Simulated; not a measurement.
The cost of calculations on BH2Se

BH2Se (SMILES [BH][SeH]) has 4 atoms, and is taken here as neutral and with spin multiplicity 2. A run at the CCSD(T)/def2-TZVPP level (107 basis functions) took 20 s, on 2 threads of an Arm Neoverse V2. Every run below took under a minute.

Neighbour distances: B–Se 1.88 Å, Se–H 1.47 Å, B–H 1.19 Å. Single points, computed with an electronic-structure code. Settings: def2-TZVPP (107 functions); unrestricted. Hardware for each run: 2 threads of an Arm Neoverse V2.

Method     Energy (hartree)  Correlation energy (hartree)  Wall time  Notes
PBE-D4     −2427.14058       –                             1.5 s
r²SCAN-D4  −2427.51903       –                             3.8 s
B3LYP-D4   −2427.59090       –                             2.0 s
PBE0-D4    −2427.22482       –                             1.9 s
ωB97M-V    −2427.38604       –                             7.0 s
CCSD(T)    −2426.03835       −0.38775                      20 s       10 frozen orbitals

No ratio to PBE-D4 is drawn for the higher levels, because of different settings or searches for a lower state.

The CCSD(T) run was launched with:
    dft run in.yaml --threads 2 --pin off --events-out ev --progress --plain --max-ram 4352MiB

Each time is the wall time of a single run on a shared host, where other jobs can slow it. The times of the program are those of a development build of December 2026. Unless noted, its times include a search for a lower state from other starts. The results hold for the settings shown, and need not be converged.
